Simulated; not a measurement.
# What PBE and CCSDT(Q) cost for SiPHF

SiPHF has 4 atoms, and is taken here as neutral and with spin multiplicity 4, which need not be its ground state. A run at the CCSDT(Q)/cc-pVDZ level (55 basis functions) took 19 s, on one NVIDIA H100 GPU and 2 threads of an AMD EPYC 7R13 (Zen 3). Every run below took under a minute.

Neighbour distances: Si–P 2.09 Å, P–F 1.60 Å, Si–H 1.51 Å. Single points, run with an electronic-structure code. Settings: cc-pVDZ (55 functions); unrestricted.

| Method | Energy (hartree) | Correlation energy (hartree) | Wall time | Hardware | Notes |
| --- | --- | --- | --- | --- | --- |
| PBE | −730.75035 | – | 2.1 s | 1 thread, AMD EPYC 7R13 (Zen 3) |  |
| r²SCAN | −731.05853 | – | 2.5 s | 1 thread, AMD EPYC 7R13 (Zen 3) |  |
| HF | −729.58638 | – | 0.57 s | 1 thread, AMD EPYC 7R13 (Zen 3) |  |
| B3LYP | −731.18033 | – | 1.6 s | 1 thread, AMD EPYC 7R13 (Zen 3) |  |
| PBE0 | −730.80548 | – | 1.7 s | 1 thread, AMD EPYC 7R13 (Zen 3) |  |
| ωB97M-V | −731.07373 | – | 6.5 s | 1 thread, AMD EPYC 7R13 (Zen 3) |  |
| B2PLYP | −730.81314 | – | 1.9 s | 1 thread, AMD EPYC 7R13 (Zen 3) | 11 frozen orbitals |
| RPA@PBE | −730.13324 | −0.58631 | 3.4 s | 1 thread, AMD EPYC 7R13 (Zen 3) | 11 frozen orbitals |
| CCSD(T) | −729.96934 | −0.38296 | 3.9 s | 1 thread, AMD EPYC 7R13 (Zen 3) | 11 frozen orbitals |
| CCSDT(Q) | −729.97166 | −0.38527 | 19 s | 1 × NVIDIA H100 + 2 threads, AMD EPYC 7R13 (Zen 3) | 11 frozen orbitals |

No ratio to PBE is drawn for the higher levels, because of different hardware or searches for a lower state. CCSDT(Q) lies 2.32 millihartree below CCSD(T).

The CCSDT(Q) run was launched with `dft run in.yaml --threads 2 --pin off --events-out ev --progress --plain --max-ram 15360MiB --backend cuda --devices 0, --max-vram 18GiB`.

Each time is the wall time of a single run on a host shared with other jobs, which makes it rough. Other jobs may have used the GPU too. The program was a development build of December 2026, and later builds may differ in speed. Unless noted, its times include a search for a lower state from other starts. The results hold for the settings shown, and need not be converged.
